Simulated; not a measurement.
C5H8O3Zn: results and run times by method

C5H8O3Zn (SMILES CC1=CC(C)=[O+][Zn-]([OH])[O]1) has 17 atoms, and is taken here as neutral and with spin multiplicity 1. A run at the CCSD(T)/def2-TZVPP level (424 basis functions) finished in 29 s, on one NVIDIA H100 GPU and 4 threads of an AMD EPYC 7R13 (Zen 3).

Neighbour distances include: Zn–O 1.80 to 1.94 Å, C–O 1.27 Å, C–C 1.40 to 1.50 Å, O–H 0.96 Å. Single points, run with an electronic-structure code. Each one ran with one NVIDIA H100 GPU and 4 threads of an AMD EPYC 7R13 (Zen 3).

Method        Basis                       Energy (hartree)  Correlation energy (hartree)  HOMO–LUMO gap (eV)  Dipole (D)  Wall time  Notes
LDA           def2-TZVPP (424 functions)  −2194.36903       –                             3.33                –           4.6 s
revPBE-D4     def2-TZVPP (424 functions)  −2200.45613       –                             3.37                –           4.7 s
B97M-V        def2-TZVPP (424 functions)  −2200.24985       –                             3.91                –           6.0 s
r²SCAN-D4     def2-TZVPP (424 functions)  −2200.43370       –                             3.77                4.56        4.2 s      also forces
CAM-B3LYP-D4  def2-TZVPP (424 functions)  −2200.61117       –                             7.87                –           4.6 s
HSE06-D4      def2-TZVPP (424 functions)  −2199.92621       –                             4.73                –           6.0 s
PBE0-D4       def2-TZVPP (424 functions)  −2199.94988       –                             5.50                –           4.8 s
B2PLYP        def2-TZVPP (424 functions)  −2200.06525       –                             –                   –           6.5 s      17 frozen orbitals
MP2           def2-QZVPP (796 functions)  −2198.86824       −2.16629                      –                   –           7.0 s      17 frozen orbitals
RPA@PBE       def2-TZVPP (424 functions)  −2199.52313       −3.02074                      –                   –           8.5 s      17 frozen orbitals
CCSD(T)       def2-TZVPP (424 functions)  −2198.72811       −2.08904                      –                   –           29 s       17 frozen orbitals

No ratio to LDA/def2-TZVPP is drawn for the higher levels, because of different settings or a GPU on a shared host.

The CCSD(T)/def2-TZVPP run was launched with:
    dft run in.yaml --threads 4 --pin off --events-out ev --progress --plain --max-ram 66560MiB --backend cuda --devices 0, --max-vram 37GiB

Times are wall-clock times, each measured once on a host shared with other jobs, which makes it rough. Other jobs may have used the GPU too. The times of the program are those of a development build of December 2026. Unless noted, its times include a search for a lower state from other starts. The results hold for the settings shown, and need not be converged.
